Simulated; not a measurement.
# How long does r²SCAN take for CH3F3GeS?

CH3F3GeS (SMILES FC[S][GeH]([F])[F]) has 9 atoms, and is taken here as neutral and with spin multiplicity 1. A run at the r²SCAN-D4/def2-SVP level (121 basis functions) finished in 2.7 s, on 2 threads of an Arm Neoverse V1. Every run below took under ten seconds.

Neighbour distances include: Ge–S 2.21 Å, Ge–F 1.74 to 1.76 Å, C–S 1.85 Å, C–F 1.35 Å. Single points, run with an electronic-structure code. Each run used 2 threads of an Arm Neoverse V1.

| Method | Basis | Energy (hartree) | HOMO–LUMO gap (eV) | Wall time | Notes |
| --- | --- | --- | --- | --- | --- |
| r²SCAN-D4 | def2-SVP (121 functions) | −2813.88036 | 5.36 | 2.7 s | no search from other starts |
| HF | STO-3G (50 functions) | −2778.23038 | – | 0.30 s |  |

No ratio is drawn from the two times, since the runs differ in settings.

The r²SCAN-D4/def2-SVP run was launched with `dft run input.yaml --threads 2 --pin off --max-ram 5220MiB --events-out events.jsonl --progress --plain --runs-dir runs`.

Each time is the wall time of a single run on a host shared with other jobs, which makes it rough. The times of the program are those of a development build of December 2026. Unless noted, its times include a search for a lower state from other starts. The results hold for the settings shown, and need not be converged.
